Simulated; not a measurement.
# The cost of calculations on CH7GaGeO

CH7GaGeO (SMILES C[O][GeH2][GaH2]) has 11 atoms, and is taken here as neutral and with spin multiplicity 1. A run at the CCSD(T)/def2-TZVPP level (256 basis functions) took 3.8 min, on 4 threads of an AMD EPYC 7B13 (Zen 3).

Neighbour distances include: Ga–Ge 2.46 Å, Ge–O 1.79 Å, C–O 1.40 Å, Ge–H 1.54 to 1.55 Å. Single points, computed with an electronic-structure code. Hardware for each run: 4 threads of an AMD EPYC 7B13 (Zen 3).

| Method | Basis | Energy (hartree) | Correlation energy (hartree) | HOMO–LUMO gap (eV) | Dipole (D) | Wall time | Notes |
| --- | --- | --- | --- | --- | --- | --- | --- |
| LDA | def2-TZVPP (256 functions) | −4112.29162 | – | 2.68 | – | 1.3 s |  |
| BLYP-D4 | def2-TZVPP (256 functions) | −4119.53264 | – | 2.77 | – | 2.0 s |  |
| B97M-V | def2-TZVPP (256 functions) | −4118.65998 | – | 3.26 | – | 7.5 s |  |
| r²SCAN-D4 | def2-TZVPP (256 functions) | −4119.35245 | – | 3.32 | 1.18 | 4.4 s | also forces |
| BHLYP-D4 | def2-TZVPP (256 functions) | −4119.33453 | – | 6.76 | – | 3.5 s |  |
| HSE06-D4 | def2-TZVPP (256 functions) | −4118.78481 | – | 4.13 | – | 3.6 s |  |
| PBE0-D4 | def2-TZVPP (256 functions) | −4118.79172 | – | 4.89 | – | 3.3 s |  |
| B2PLYP | def2-TZVPP (256 functions) | −4118.60870 | – | – | – | 6.0 s | 20 frozen orbitals |
| MP2 | def2-QZVPP (502 functions) | −4116.99731 | −1.44689 | – | – | 26 s | 20 frozen orbitals |
| RPA@PBE | def2-TZVPP (256 functions) | −4116.84156 | −1.46399 | – | – | 6.0 s | 20 frozen orbitals |
| CCSD(T) | def2-TZVPP (256 functions) | −4116.43113 | −0.96913 | – | – | 3.8 min | 20 frozen orbitals |

At the same numerical settings on the same kind of machine, B2PLYP/def2-TZVPP took about 4.6 times as long as LDA/def2-TZVPP, RPA@PBE/def2-TZVPP about 4.6 times and CCSD(T)/def2-TZVPP about 180 times. No ratio to LDA/def2-TZVPP is drawn for r²SCAN-D4/def2-TZVPP or MP2/def2-QZVPP, since the runs differ in settings.

The CCSD(T)/def2-TZVPP run was launched with `dft run in.yaml --threads 4 --pin off --events-out ev --progress --plain --max-ram 10444MiB`.

Times are wall-clock times, each measured once on a shared host, where other jobs can slow it. The times of the program are those of a development build of December 2026. Unless noted, its times include a search for a lower state from other starts. Results belong to these settings; their convergence is not shown here.
